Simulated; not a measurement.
How long does CCSD(T) take for CH4AlClGa?

CH4AlClGa has 8 atoms, and is taken here as neutral and with spin multiplicity 2. A run at the CCSD(T)/def2-SVP level (102 basis functions) finished in 8.4 s, on 2 threads of an AMD EPYC 9R45 (Zen 5). Every run below took under ten seconds.

Neighbour distances include: Ga–Al 2.60 Å, Al–Cl 2.18 Å, Al–C 1.94 Å, Al–H 1.67 Å. Single points, computed with an electronic-structure code. Settings: unrestricted. Hardware for each run: 2 threads of an AMD EPYC 9R45 (Zen 5).

Method   Basis                       Energy (hartree)  Correlation energy (hartree)  Dipole (D)  Wall time  Notes
PBE0     def2-TZVPD (216 functions)  −2667.51795       –                             2.00        4.8 s      also forces
MP2      def2-TZVPP (219 functions)  −2665.60289       −0.64639                      –           4.8 s      20 frozen orbitals
CCSD(T)  def2-SVP (102 functions)    −2665.00604       −0.58693                      –           8.4 s      20 frozen orbitals

No ratio to PBE0/def2-TZVPD is drawn for MP2/def2-TZVPP or CCSD(T)/def2-SVP, since the runs differ in settings.

Another geometry was used too. Neighbour distances include: Ga–Al 2.63 Å, Al–Cl 2.04 Å, Al–C 2.05 Å, Al–H 1.73 Å. Single point, computed with an electronic-structure code. Settings: def2-SVP (102 functions); unrestricted; no search from other starts. r²SCAN-D4 took 1.3 s on 2 threads of an AMD EPYC 9R45 (Zen 5). Result: energy −2667.44702 hartree.

The CCSD(T)/def2-SVP run was launched with:
    dft run input.yaml --threads 2 --pin off --max-ram 4350MiB --events-out events.jsonl --progress --plain --runs-dir runs

Each time is the wall time of a single run on a shared host, where other jobs can slow it. The program was a development build of December 2026, and later builds may differ in speed. Unless noted, its times include a search for a lower state from other starts. The results hold for the settings shown, and need not be converged.
